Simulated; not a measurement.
# The cost of calculations on Al2P2H8

Al2P2H8 has 12 atoms, and is taken here as neutral and with spin multiplicity 3, which need not be its ground state. A run at the PBE0-D4/def2-TZVP level (196 basis functions) needed 16 s, on 4 threads of an Arm Neoverse V2. Every run below took under a minute.

Neighbour distances: Al–P 2.46 Å, P–H 1.42 Å, Al–H 1.59 Å. Single points, computed with an electronic-structure code. Settings: def2-TZVP (196 functions); unrestricted; no search from other starts. Hardware for each run: 4 threads of an Arm Neoverse V2.

| Method | Energy (hartree) | Wall time | Notes |
| --- | --- | --- | --- |
| PBE-D4 | −1171.69252 | 4.8 s | started from an earlier run |
| r²SCAN-D4 | −1172.17841 | 10 s | started from an earlier run |
| PBE0-D4 | −1171.79306 | 16 s |  |

No ratio to PBE-D4 is drawn for r²SCAN-D4 or PBE0-D4, because of different settings or a start from an earlier run.

The PBE0-D4 run was launched with `dft run in.yaml --threads 4 --pin off --events-out ev --progress --plain --max-ram 3916MiB`.

Each time is the wall time of a single run on a host shared with other jobs, which makes it rough. The times of the program are those of a development build of December 2026. Results belong to these settings; their convergence is not shown here.
